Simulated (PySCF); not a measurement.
# How long does PBE0 take for C4ClFN2S?

C4ClFN2S (SMILES N#Cc1c(Cl)nsc1F) has 9 atoms, and is taken here as neutral and with spin multiplicity 1. A run at the PBE0/def2-SVP level (134 basis functions) finished in 12 s in PySCF, on 1 thread of an Arm Neoverse N1. Every run below took under a minute.

Neighbour distances include: C–Cl 1.69 Å, N–S 1.63 Å, C–S 1.72 Å, C–F 1.32 Å. NMR calculation, run with PySCF 2.14.0 (with in-house routines). Settings: pcSseg-1 (167 functions); density fitting; continuum solvent, benzene. ωB97X-D took 43 s on 1 thread of an Arm Neoverse N1. Result: mean C shielding 40.5 ppm, HOMO–LUMO gap 9.73 eV.

The geometry is the same as above. Single point, run with PySCF 2.14.0 (with in-house routines). Settings: def2-SVP (134 functions); density fitting; continuum solvent, benzene. PBE0 took 12 s on 1 thread of an Arm Neoverse N1. Result: energy −1218.88615 hartree, HOMO–LUMO gap 6.24 eV, dipole 3.63 D.

Times are wall-clock times, each measured once on a host shared with other jobs, which makes it rough. Results belong to these settings; their convergence is not shown here.
